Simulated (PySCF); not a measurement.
# C13H19OPS at 2 levels of theory: results, times and hardware

C13H19OPS (SMILES CP(=O)(CC1CCCC1S)c1ccccc1) has 35 atoms, and is taken here as neutral and with spin multiplicity 1. An NMR calculation at the PBE0/pcSseg-2 level (856 basis functions) finished in 72 s in PySCF, on 4 threads of an Arm Neoverse V1. Every run below took under five minutes.

Neighbour distances include: P–O 1.51 Å, C–S 1.83 Å, C–P 1.81 to 1.82 Å, C–C 1.39 to 1.55 Å. NMR calculations, computed with PySCF 2.14.0 (with in-house routines). Settings: pcSseg-2 (856 functions); density fitting. Each one ran with 4 threads of an Arm Neoverse V1.
- KT3: 38 s; mean C shielding 100.8 ppm, mean H shielding 27.65 ppm, HOMO–LUMO gap 3.30 eV
- PBE0: 72 s; mean C shielding 98.2 ppm, mean H shielding 27.49 ppm, HOMO–LUMO gap 5.22 eV

No ratio is drawn from the two times, since the runs differ in settings.

Times are wall-clock times, each measured once on a shared host, where other jobs can slow it. The results hold for the settings shown, and need not be converged.
